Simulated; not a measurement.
# Timings for Ba7Hf8VO24: PBEsol and HSE06

The system is a supercell of composition Ba7Hf8VO24 with a charge of +1 per cell. A run at the HSE06 level (40 atoms, 1×1×1 shifted k mesh) needed 14 min, on 7 threads of an Arm Neoverse V2.

Starting cell: 40 atoms, edges of 8.315 Å, angles of 90°, 14.37 Å³ per atom. Relaxation of the atoms, run with an electronic-structure code. Further output: populations. Settings: plane waves to 420 eV with PAW; a 1×1×1 shifted k mesh; spin-polarised; symmetry off. PBEsol took 19 s on one NVIDIA GB200 GPU and 8 threads of an Arm Neoverse V2. Result: gap 0.79 eV, net moment 2.00 μB.

Cell: 40 atoms, edges of 8.315 Å, angles of 90°, 14.37 Å³ per atom. Its atoms' positions may differ from those above. Single point with forces, populations and analysis of states, run with an electronic-structure code. Settings: plane waves to 420 eV with PAW; a 1×1×1 shifted k mesh; no spin polarisation; symmetry off. HSE06 took 14 min on 7 threads of an Arm Neoverse V2. Result: gap 2.59 eV, largest force 1.543 eV/Å.

The forces show that the atoms are well away from equilibrium.

The HSE06 run was launched with `dft run in.yaml --threads 7 --pin off --max-ram 13300MiB --runs-dir r --events-out ev --progress --plain`.

Each time is the wall time of a single run on a shared host, where other jobs can slow it. Other jobs may have used the GPU too. The program was a development build of December 2026, and later builds may differ in speed. With spin, its times can include a search for a lower state. Gaps lie between the cell's highest filled and lowest empty level on the k mesh. The 1×1×1 mesh is coarse, and a denser one would cost more. Results belong to these settings; their convergence is not shown here.
